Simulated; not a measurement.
# CH3CuFGa: results and run times by method

CH3CuFGa has 7 atoms, and is taken here as neutral and with spin multiplicity 1. A run at the CCSD(T)/def2-SVP level (106 basis functions) finished in 26 s, on 2 threads of an Arm Neoverse V1. Every run below took under a minute.

Neighbour distances include: Cu–Ga 2.61 Å, Ga–F 1.92 Å, Cu–F 1.95 Å, Cu–C 1.90 Å. Single points, run with an electronic-structure code. Hardware for each run: 2 threads of an Arm Neoverse V1.
- MP2 (def2-TZVPP, 216 functions; 16 frozen orbitals): 9.6 s; energy −3702.87023 hartree, correlation energy −1.54742 hartree
- CCSD(T) (def2-SVP, 106 functions; 16 frozen orbitals): 26 s; energy −3701.63261 hartree, correlation energy −0.95674 hartree

No ratio is drawn from the two times, since the runs differ in settings.

Another geometry was used too. Neighbour distances include: Cu–Ga 2.54 Å, Ga–F 1.96 Å, Cu–F 1.92 Å, Cu–C 1.91 Å. Single point, computed with an electronic-structure code. Settings: def2-SVP (106 functions); no search from other starts. r²SCAN-D4 took 2.8 s on 2 threads of an Arm Neoverse V1. Result: energy −3704.51596 hartree.

The CCSD(T)/def2-SVP run was launched with `dft run input.yaml --threads 2 --pin off --max-ram 4350MiB --events-out events.jsonl --progress --plain --runs-dir runs`.

Times are wall-clock times, each measured once on a shared host, where other jobs can slow it. The times of the program are those of a development build of December 2026. Unless noted, its times include a search for a lower state from other starts. Results belong to these settings; their convergence is not shown here.
